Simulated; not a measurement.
CH8BNOSi: results and run times by method

CH8BNOSi (SMILES CNB[SiH2]O) has 13 atoms, and is taken here as neutral and with spin multiplicity 1. A run at the CCSD(T)/def2-TZVPP level (278 basis functions) took 6.0 min, on 4 threads of an Arm Neoverse N1. Every run below took under ten minutes.

Neighbour distances include: Si–O 1.66 Å, B–Si 2.02 Å, C–N 1.45 Å, B–N 1.38 Å. Single points, run with an electronic-structure code. Each one ran with 4 threads of an Arm Neoverse N1.

Method     Basis                       Energy (hartree)  Correlation energy (hartree)  HOMO–LUMO gap (eV)  Dipole (D)  Wall time  Notes
LDA        def2-TZVPP (278 functions)  −484.55033        –                             4.38                –           2.1 s
BLYP-D4    def2-TZVPP (278 functions)  −487.33636        –                             4.59                –           3.8 s
B97M-V     def2-TZVPP (278 functions)  −487.29813        –                             5.06                –           17 s
r²SCAN-D4  def2-TZVPP (278 functions)  −487.25616        –                             5.06                2.95        8.5 s      also forces
HSE06-D4   def2-TZVPP (278 functions)  −487.02785        –                             5.95                –           6.0 s
LC-ωPBE    def2-TZVPP (278 functions)  −487.18264        –                             11.66               –           4.6 s
PBE0-D4    def2-TZVPP (278 functions)  −487.04594        –                             6.73                –           4.9 s
B2PLYP     def2-TZVPP (278 functions)  −487.11542        –                             –                   –           10 s       9 frozen orbitals
MP2        def2-QZVPP (538 functions)  −486.55246        −0.91635                      –                   –           45 s       9 frozen orbitals
RPA@PBE    def2-TZVPP (278 functions)  −486.99443        −1.43592                      –                   –           10 s       9 frozen orbitals
CCSD(T)    def2-TZVPP (278 functions)  −486.55499        −0.93773                      –                   –           6.0 min    9 frozen orbitals

With matching settings and hardware, B2PLYP/def2-TZVPP took about 4.7 times as long as LDA/def2-TZVPP, RPA@PBE/def2-TZVPP about 4.7 times and CCSD(T)/def2-TZVPP about 170 times. No ratio to LDA/def2-TZVPP is drawn for r²SCAN-D4/def2-TZVPP or MP2/def2-QZVPP, since the runs differ in settings.

The CCSD(T)/def2-TZVPP run was launched with:
    dft run in.yaml --threads 4 --pin off --events-out ev --progress --plain --max-ram 10444MiB

Each time is the wall time of a single run on a host shared with other jobs, which makes it rough. The program was a development build of December 2026, and later builds may differ in speed. Unless noted, its times include a search for a lower state from other starts. The results hold for the settings shown, and need not be converged.
